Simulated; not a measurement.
# AlBH4SeO: results and run times by method

AlBH4SeO (SMILES B[Se][AlH][OH]) has 8 atoms, and is taken here as neutral and with spin multiplicity 1. A run at the r²SCAN-D4/def2-SVP level (98 basis functions) needed 2.3 s, on 2 threads of an Arm Neoverse V1. Every run below took under ten seconds.

Neighbour distances include: Al–Se 2.34 Å, B–Se 1.88 Å, Al–O 1.64 Å, Al–H 1.52 Å. Single points, computed with an electronic-structure code. Each run used 2 threads of an Arm Neoverse V1.
- r²SCAN-D4 (def2-SVP, 98 functions; no search from other starts): 2.3 s; energy −2746.01122 hartree
- HF (STO-3G, 41 functions): 0.24 s; energy −2713.18866 hartree

No ratio is drawn from the two times, since the runs differ in settings.

The r²SCAN-D4/def2-SVP run was launched with `dft run input.yaml --threads 2 --pin off --max-ram 4350MiB --events-out events.jsonl --progress --plain --runs-dir runs`.

Times are wall-clock times, each measured once on a shared host, where other jobs can slow it. The program was a development build of December 2026, and later builds may differ in speed. Unless noted, its times include a search for a lower state from other starts. The results hold for the settings shown, and need not be converged.
